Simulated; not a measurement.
# CH4ClFSiTe at 2 levels of theory: results, times and hardware

CH4ClFSiTe (SMILES C[TeH]=[Si](F)Cl) has 9 atoms, and is taken here as neutral and with spin multiplicity 1. A run at the r²SCAN-D4/def2-SVP level (110 basis functions) took 2.8 s, on 2 threads of an Arm Neoverse V1. Every run below took under ten seconds.

Neighbour distances include: Si–Te 2.72 Å, C–Te 2.14 Å, Si–Cl 2.10 Å, Si–F 1.66 Å. Single points, computed with an electronic-structure code. Each run used 2 threads of an Arm Neoverse V1.
- r²SCAN-D4 (def2-SVP, 110 functions; no search from other starts; core potential): 2.8 s; energy −1157.76362 hartree
- HF (STO-3G, 59 functions): 0.56 s; energy −7425.12363 hartree

No cost ratio is given, since the runs differ in settings.

The r²SCAN-D4/def2-SVP run was launched with `dft run input.yaml --threads 2 --pin off --max-ram 4350MiB --events-out events.jsonl --progress --plain --runs-dir runs`.

Each time is the wall time of a single run on a host shared with other jobs, which makes it rough. The program was a development build of December 2026, and later builds may differ in speed. Unless noted, its times include a search for a lower state from other starts. The results hold for the settings shown, and need not be converged.
